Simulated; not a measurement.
# How long does r²SCAN take for C4H2FN3?

C4H2FN3 (SMILES N#Cn1ccc(F)n1) has 10 atoms, and is taken here as neutral and with spin multiplicity 1. A run at the r²SCAN-D4/def2-SVP level (122 basis functions) took 2.7 s, on 2 threads of an Arm Neoverse V1.

Neighbour distances include: C–F 1.32 Å, N–N 1.35 Å, C–N 1.14 to 1.37 Å, C–C 1.36 to 1.42 Å. Single points, run with an electronic-structure code. Each run used 2 threads of an Arm Neoverse V1.

| Method | Basis | Energy (hartree) | HOMO–LUMO gap (eV) | Wall time | Notes |
| --- | --- | --- | --- | --- | --- |
| r²SCAN-D4 | def2-SVP (122 functions) | −417.12335 | 5.14 | 2.7 s | no search from other starts |
| HF | STO-3G (42 functions) | −409.95781 | – | 0.24 s |  |

No cost ratio is given, since the runs differ in settings.

The r²SCAN-D4/def2-SVP run was launched with `dft run input.yaml --threads 2 --pin off --max-ram 5220MiB --events-out events.jsonl --progress --plain --runs-dir runs`.

Times are wall-clock times, each measured once on a shared host, where other jobs can slow it. The times of the program are those of a development build of December 2026. Unless noted, its times include a search for a lower state from other starts. Results belong to these settings; their convergence is not shown here.
